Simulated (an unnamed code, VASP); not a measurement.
# What r²SCAN cost for As2Te3

The system is a crystal of composition As2Te3. A relaxation of cell and atoms at the r²SCAN+rVV10 level (5 atoms, 6×6×2 k mesh) took 51 min in VASP, with 1 MPI rank on an Intel Xeon.

Starting cell: 5 atoms, space group P-3m1, edges of 4.001, 4.001 and 9.959 Å, angles of 90°, 90° and 120°, 27.61 Å³ per atom. Relaxation of cell and atoms, computed with VASP 6.6.1. Settings: plane waves to 550 eV with PAW (As, Te); a 6×6×2 k mesh; no spin polarisation. r²SCAN+rVV10 took 51 min with 1 MPI rank on an Intel Xeon. Result: relaxed volume 28.69 Å³/atom, gap 0.53 eV.

The time of r²SCAN+rVV10 includes a first relaxation with PBE, which took 9.9 min.

Starting cell: 10 atoms, space group P1, edges of 8.017, 4.019 and 9.947 Å, angles of 89.6°, 90.4° and 118.9°, 28.05 Å³ per atom. Relaxation of cell and atoms, run with the unnamed code. Settings: plane waves to 420 eV with PAW; a 6×6×2 k mesh; no spin polarisation; PBEsol. Result: relaxed volume 27.69 Å³/atom, gap 0.22 eV.

Each step of the r²SCAN+rVV10 run was launched with `mpirun -np 1 vasp_std > vasp.out`.

Each time is the wall time of a single run on a shared host, where other jobs can slow it. The unnamed code was a development build of December 2026. Gaps are read on the k mesh, which can miss the band edges. The results hold for the settings shown, and need not be converged.
